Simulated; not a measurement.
# What r²SCAN and PBE0 cost for CH4BrClSi

CH4BrClSi (SMILES C[SiH](Cl)Br) has 8 atoms, and is taken here as neutral and with spin multiplicity 3, which need not be its ground state. A run at the PBE0/def2-TZVPD level (219 basis functions) took 77 s, on 2 threads of an Arm Neoverse V1.

Neighbour distances include: Si–Br 2.24 Å, Si–Cl 2.08 Å, Si–C 1.86 Å, Si–H 1.48 Å. Single point, run with an electronic-structure code. Settings: def2-TZVPD (219 functions); unrestricted. PBE0 took 77 s on 2 threads of an Arm Neoverse V1. Result: energy −3363.65867 hartree.

Another geometry was used too. Neighbour distances include: Si–Br 2.22 Å, Si–Cl 2.02 Å, Si–C 1.89 Å, Si–H 1.45 Å. Single point, run with an electronic-structure code. Settings: def2-SVP (102 functions); unrestricted; no search from other starts. r²SCAN-D4 took 6.0 s on 2 threads of an Arm Neoverse V1. Result: energy −3363.55593 hartree.

The PBE0/def2-TZVPD run was launched with `dft run input.yaml --threads 2 --pin off --max-ram 4350MiB --events-out events.jsonl --progress --plain --runs-dir runs`.

Each time is the wall time of a single run on a shared host, where other jobs can slow it. The times of the program are those of a development build of December 2026. Unless noted, its times include a search for a lower state from other starts. Results belong to these settings; their convergence is not shown here.
